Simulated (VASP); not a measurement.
# Timings for Ta4N3: PBE, r²SCAN and more

The system is a supercell of composition Ta4N3. A relaxation of cell and atoms at the r²SCAN level (7 atoms, 8×8×8 k mesh) took 22 min in VASP, with 1 MPI rank on an Intel Xeon.

Starting cell: 7 atoms, edges of 4.400 Å, angles of 90°, 12.17 Å³ per atom. Relaxations of cell and atoms, computed with VASP 6.6.1. Settings: no spin polarisation. Hardware for each run: 1 MPI rank on an Intel Xeon.
- PBE (plane waves to 600 eV with PAW (N, Ta_pv); 10×10×10 mesh): 5.9 min; relaxed volume 11.99 Å³/atom, no gap
- PBEsol (plane waves to 600 eV with PAW (N, Ta_pv); 10×10×10 mesh): 6.3 min; relaxed volume 11.66 Å³/atom, no gap
- r²SCAN (plane waves to 660 eV with PAW (N, Ta_pv); 8×8×8 mesh): 22 min; relaxed volume 11.85 Å³/atom, no gap

No ratio to PBE is drawn for r²SCAN, since the runs differ in settings. The time of r²SCAN includes a first relaxation with PBE, which took 4.0 min.

Each step of the r²SCAN run was launched with `mpirun -np 1 vasp_std > vasp.out`.

Each time is the wall time of a single run on a shared host, where other jobs can slow it. Results belong to these settings; their convergence is not shown here.
